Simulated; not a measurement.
# C2H4BS: results and run times by method

C2H4BS has 8 atoms, and is taken here with a charge of +1 and with spin multiplicity 1. A run at the CCSD(T)/def2-TZVPP level (191 basis functions) finished in 56 s, on 2 threads of an Arm Neoverse V1. Every run below took under a minute.

Neighbour distances: C–S 2.01 Å, B–S 1.63 Å, B–C 1.48 Å, C–H 1.09 Å. No bond of normal length joins CBS and CH4, which come within 2.74 Å. Single points, run with an electronic-structure code. Settings: def2-TZVPP (191 functions). Each one ran with 2 threads of an Arm Neoverse V1.

| Method | Energy (hartree) | Correlation energy (hartree) | HOMO–LUMO gap (eV) | Wall time | Notes |
| --- | --- | --- | --- | --- | --- |
| PBE-D4 | −500.85908 | – | – | 2.5 s |  |
| r²SCAN-D4 | −501.07372 | – | – | 3.9 s |  |
| B3LYP-D4 | −501.20249 | – | – | 2.7 s |  |
| PBE0-D4 | −500.89194 | – | 3.59 | 2.8 s |  |
| ωB97M-V | −501.09610 | – | – | 9.5 s |  |
| CCSD(T) | −500.45873 | −0.65171 | – | 56 s | 8 frozen orbitals |

On like hardware and at like settings, r²SCAN-D4 took about 1.5 times as long as PBE-D4, ωB97M-V about 3.8 times and CCSD(T) about 22 times.

The CCSD(T) run was launched with `dft run in.yaml --threads 2 --pin off --events-out ev --progress --plain --max-ram 4352MiB`.

Times are wall-clock times, each measured once on a shared host, where other jobs can slow it. The program was a development build of December 2026, and later builds may differ in speed. Unless noted, its times include a search for a lower state from other starts. Results belong to these settings; their convergence is not shown here.
